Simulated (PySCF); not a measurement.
# Tl2N2 at 4 levels of theory: results, times and hardware

Tl2N2 has 4 atoms, and is taken here as neutral and with spin multiplicity 1. A run at the r²SCAN level (80 basis functions) needed 37 s in PySCF, on 2 threads of an Arm Neoverse V1, building on an earlier run. Every run below took under a minute.

Neighbour distances: Tl–Tl 3.57 Å, Tl–N 2.18 Å. Single points with forces, computed with PySCF 2.14.0. Settings: Tl def2-SVP with ECP60, N def2-SVP (80 functions); density fitting; started from an earlier run. Each run used 2 threads of an Arm Neoverse V1.
- BLYP: 31 s; energy −454.11363 hartree
- BP86: 31 s; energy −454.46453 hartree
- r²SCAN: 37 s; energy −454.24232 hartree
- HF: 2.0 s; energy −451.47720 hartree, HOMO–LUMO gap 5.84 eV

No ratio to BLYP is drawn for r²SCAN, because of a start from an earlier run.

The r²SCAN run was launched with `OMP_NUM_THREADS=2 python run.py`.

Each time is the wall time of a single run on a shared host, where other jobs can slow it. Results belong to these settings; their convergence is not shown here.
